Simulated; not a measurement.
# What PBE and CCSD(T) cost for AlSiH4O

AlSiH4O (SMILES [AlH2][O][SiH2+]) has 7 atoms, and is taken here with a charge of +1 and with spin multiplicity 1. A run at the CCSD(T)/def2-TZVPP level (171 basis functions) finished in 16 s, on 2 threads of an Intel Xeon Platinum 8175M (Skylake). Every run below took under a minute.

Neighbour distances: Si–O 1.54 Å, Al–O 1.78 Å, Si–H 1.47 Å, Al–H 1.56 Å. Single points, run with an electronic-structure code. Settings: def2-TZVPP (171 functions). Each one ran with 2 threads of an Intel Xeon Platinum 8175M (Skylake).
- PBE-D4: 1.6 s; energy −609.00060 hartree
- r²SCAN-D4: 3.2 s; energy −609.28179 hartree
- B3LYP-D4: 2.2 s; energy −609.43385 hartree
- PBE0-D4: 2.5 s; energy −609.05353 hartree, HOMO–LUMO gap 4.97 eV
- ωB97M-V: 6.0 s; energy −609.31180 hartree
- CCSD(T) (11 frozen orbitals): 16 s; energy −608.36625 hartree, correlation energy −0.45322 hartree

With matching settings and hardware, r²SCAN-D4 took about 1.9 times as long as PBE-D4, ωB97M-V about 3.6 times and CCSD(T) about 9.4 times.

The CCSD(T) run was launched with `dft run in.yaml --threads 2 --pin off --events-out ev --progress --plain --max-ram 4352MiB`.

Times are wall-clock times, each measured once on a shared host, where other jobs can slow it. The times of the program are those of a development build of December 2026. Unless noted, its times include a search for a lower state from other starts. The results hold for the settings shown, and need not be converged.
